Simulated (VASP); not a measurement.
# Timings for YVSe2O8: PBE and r²SCAN

The system is a periodic cell of composition YVSe2O8. A run at the r²SCAN level (24 atoms, 2×4×4 k mesh) took 29 min in VASP, with 1 MPI rank on an AMD EPYC 9R45 (Zen 5).

Cell: 24 atoms, space group Aem2, edges of 10.744, 5.479 and 5.479 Å, angles of 84.5°, 90° and 90°, 13.38 Å³ per atom. Single points with forces, stress and field gradients, computed with VASP 6.6.1. Settings: plane waves to 520 eV with PAW (O, Se, V_sv, Y_sv); a 2×4×4 k mesh; no spin polarisation. Hardware for each run: 1 MPI rank on an AMD EPYC 9R45 (Zen 5).

| Method | Gap (eV) | Pressure (GPa) | Largest force (eV/Å) | Wall time |
| --- | --- | --- | --- | --- |
| PBE | 1.03 | −1.0 | 0.901 | 13 min |
| r²SCAN | 1.27 | −6.0 | 1.192 | 29 min |

No cost ratio is given, since the runs differ in settings. From PBE to r²SCAN the gap goes from 1.03 to 1.27 eV. The forces show that the atoms are well away from equilibrium. The time of r²SCAN includes a first step with PBE, which took 8.2 min.

Each step of the r²SCAN run was launched with `mpirun -np 1 vasp_std > vasp.out`.

Times are wall-clock times, each measured once on a shared host, where other jobs can slow it. Gaps are read on the k mesh, which can miss the band edges. Results belong to these settings; their convergence is not shown here.
